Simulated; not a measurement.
# How long does CCSD(T) take for GeHClF?

GeHClF has 4 atoms, and is taken here as neutral and with spin multiplicity 2. A run at the CCSD(T)/def2-SVP level (69 basis functions) took 7.2 s, on 1 thread of an Arm Neoverse V2.

Neighbour distances: Ge–Cl 2.18 Å, Ge–F 1.75 Å, Ge–H 1.57 Å. Single points, run with an electronic-structure code. Settings: def2-SVP (69 functions); unrestricted. Hardware for each run: 1 thread of an Arm Neoverse V2.

| Method | Energy (hartree) | Correlation energy (hartree) | Wall time | Notes |
| --- | --- | --- | --- | --- |
| PBE | −2636.59778 | – | 1.6 s |  |
| r²SCAN | −2637.12209 | – | 4.8 s |  |
| HF | −2634.44101 | – | 0.82 s |  |
| B3LYP | −2637.25284 | – | 2.4 s |  |
| ωB97M-V | −2637.03173 | – | 13 s |  |
| MP2 | −2634.96734 | −0.52633 | 0.90 s | 15 frozen orbitals |
| CCSD(T) | −2634.99288 | −0.55187 | 7.2 s | 15 frozen orbitals |

No ratio to PBE is drawn for the higher levels, because of different settings or searches for a lower state. MP2 gives 95 % of the correlation energy of CCSD(T).

The CCSD(T) run was launched with `dft run run.yaml --threads 1 --pin off --max-ram 3480MiB --events-out events.jsonl --progress --plain --runs-dir runs`.

Times are wall-clock times, each measured once on a shared host, where other jobs can slow it. The times of the program are those of a development build of December 2026. Unless noted, its times include a search for a lower state from other starts. The results hold for the settings shown, and need not be converged.
